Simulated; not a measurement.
# The cost of calculations on C4H6BFSi

C4H6BFSi (SMILES FC1=CB([SiH3])C=C1) has 13 atoms, and is taken here as neutral and with spin multiplicity 1. A run at the r²SCAN-D4/def2-SVP level (132 basis functions) needed 1.7 s, on 2 threads of an Intel Xeon 6975P-C (Granite Rapids).

Neighbour distances include: B–Si 1.96 Å, C–F 1.34 Å, C–C 1.34 to 1.48 Å, B–C 1.56 to 1.58 Å. Single points, computed with an electronic-structure code. Hardware for each run: 2 threads of an Intel Xeon 6975P-C (Granite Rapids).
- r²SCAN-D4 (def2-SVP, 132 functions; no search from other starts): 1.7 s; energy −569.66264 hartree, HOMO–LUMO gap 1.95 eV
- HF (STO-3G, 45 functions): 0.22 s; energy −561.05703 hartree

No ratio is drawn from the two times, since the runs differ in settings.

The r²SCAN-D4/def2-SVP run was launched with `dft run input.yaml --threads 2 --pin off --max-ram 5220MiB --events-out events.jsonl --progress --plain --runs-dir runs`.

Each time is the wall time of a single run on a shared host, where other jobs can slow it. The times of the program are those of a development build of December 2026. Unless noted, its times include a search for a lower state from other starts. The results hold for the settings shown, and need not be converged.
